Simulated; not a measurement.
What r²SCAN and MP2 cost for C4Li

C4Li (SMILES [C]1[C]2[C]3[C][Li]123) has 5 atoms, and is taken here as neutral and with spin multiplicity 2. A run at the MP2/def2-TZVPP level (143 basis functions) took 26 s, on 1 thread of an AMD EPYC 7R43 (Zen 3). Every run below took under a minute.

Neighbour distances: C–C 1.29 to 1.34 Å, Li–C 2.07 to 2.44 Å. Single points, computed with an electronic-structure code. Settings: unrestricted. Each one ran with 1 thread of an AMD EPYC 7R43 (Zen 3).

Method   Basis                       Energy (hartree)  Correlation energy (hartree)  Dipole (D)  Wall time  Notes
PBE0     def2-TZVPD (165 functions)  −159.55281        –                             4.51        32 s       also forces
MP2      def2-TZVPP (143 functions)  −159.33912        −0.57471                      –           26 s       4 frozen orbitals
CCSD(T)  def2-SVP (65 functions)     −159.08871        −0.50916                      –           13 s       4 frozen orbitals

No ratio to PBE0/def2-TZVPD is drawn for MP2/def2-TZVPP or CCSD(T)/def2-SVP, since the runs differ in settings. ⟨S²⟩ of the unrestricted determinant reaches 0.92, against 0.75 for a pure spin state.

Another geometry was used too. Neighbour distances: C–C 1.25 to 1.36 Å, Li–C 2.10 to 2.27 Å. Single point, computed with an electronic-structure code. Settings: def2-SVP (65 functions); unrestricted; no search from other starts. r²SCAN-D4 took 3.3 s on 1 thread of an AMD EPYC 7R43 (Zen 3). Result: energy −159.47920 hartree.

The MP2/def2-TZVPP run was launched with:
    dft run input.yaml --threads 1 --pin off --max-ram 2610MiB --events-out events.jsonl --progress --plain --runs-dir runs

Times are wall-clock times, each measured once on a shared host, where other jobs can slow it. The times of the program are those of a development build of December 2026. Unless noted, its times include a search for a lower state from other starts. The results hold for the settings shown, and need not be converged.
